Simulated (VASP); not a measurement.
# What LDA and r²SCAN cost for LiGaN4H8

The system is a periodic cell of composition LiGaN4H8. A run at the r²SCAN level (28 atoms, 5×4×5 k mesh) needed 8.1 min in VASP, on one NVIDIA H100 GPU and 4 MPI ranks on an AMD EPYC 7R13 (Zen 3). Every run below took under ten minutes.

Cell: 28 atoms, space group P2_1, edges of 6.191, 7.985 and 6.601 Å, angles of 90°, 104.1° and 90°, 11.30 Å³ per atom. Single points with forces, stress and field gradients, run with VASP 6.6.1. Settings: a 5×4×5 k mesh; no spin polarisation. Hardware for each run: one NVIDIA H100 GPU and 4 MPI ranks on an AMD EPYC 7R13 (Zen 3).

| Method | Basis | Gap (eV) | Pressure (GPa) | Largest force (eV/Å) | Wall time |
| --- | --- | --- | --- | --- | --- |
| LDA | PAW (Ga_d, H, Li_sv, N), 650 eV | 2.53 | −2.5 | 0.631 | 3.8 min |
| r²SCAN | PAW (Ga_d, H, Li_sv, N), 720 eV | 3.26 | −2.1 | 0.398 | 8.1 min |

No ratio is drawn from the two times, since the runs differ in settings. The time of r²SCAN includes a first step with PBE, which took 3.4 min. A busy host probably lengthened the run of r²SCAN.

Each step of the r²SCAN run was launched with `mpirun -np 4 vasp_std > vasp.out`.

Times are wall-clock times, each measured once on a host shared with other jobs, which makes it rough. Other jobs may have used the GPU too. Gaps are read on the k mesh, which can miss the band edges. The results hold for the settings shown, and need not be converged.
